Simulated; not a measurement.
# C7H16O at 2 levels of theory: results, times and hardware

C7H16O (SMILES CCCCC(O)CC) has 24 atoms, and is taken here as neutral and with spin multiplicity 3, which need not be its ground state. A run at the B3LYP-D4/cc-pVTZ level (464 basis functions) finished in 22 s, on one NVIDIA H100 GPU and 4 threads of an AMD EPYC 7R13 (Zen 3). Every run below took under a minute.

Neighbour distances: C–O 1.42 Å, C–C 1.52 Å, O–H 0.96 Å, C–H 1.09 to 1.10 Å. Single point, run with an electronic-structure code. Settings: cc-pVTZ (464 functions); unrestricted. B3LYP-D4 took 22 s on one NVIDIA H100 GPU and 4 threads of an AMD EPYC 7R13 (Zen 3). Result: energy −351.52301 hartree.

Another geometry was used too. Neighbour distances: C–O 1.40 Å, C–C 1.45 to 1.55 Å, O–H 0.99 Å, C–H 1.06 to 1.15 Å. The geometry need not be a minimum. Single point, computed with an electronic-structure code. Settings: aug-cc-pVDZ (328 functions); unrestricted; density fitting. revPBE0-D3(BJ)-ATM took 5.5 s on one NVIDIA H100 GPU and 4 threads of an AMD EPYC 7R13 (Zen 3). Result: energy −351.29999 hartree.

The B3LYP-D4/cc-pVTZ run was launched with `dft run in.yaml --threads 4 --pin off --events-out ev --progress --plain --max-ram 66560MiB --backend cuda --devices 0, --max-vram 37GiB`.

Times are wall-clock times, each measured once on a shared host, where other jobs can slow it. Other jobs may have used the GPU too. The times of the program are those of a development build of December 2026. Unless noted, its times include a search for a lower state from other starts. The results hold for the settings shown, and need not be converged.
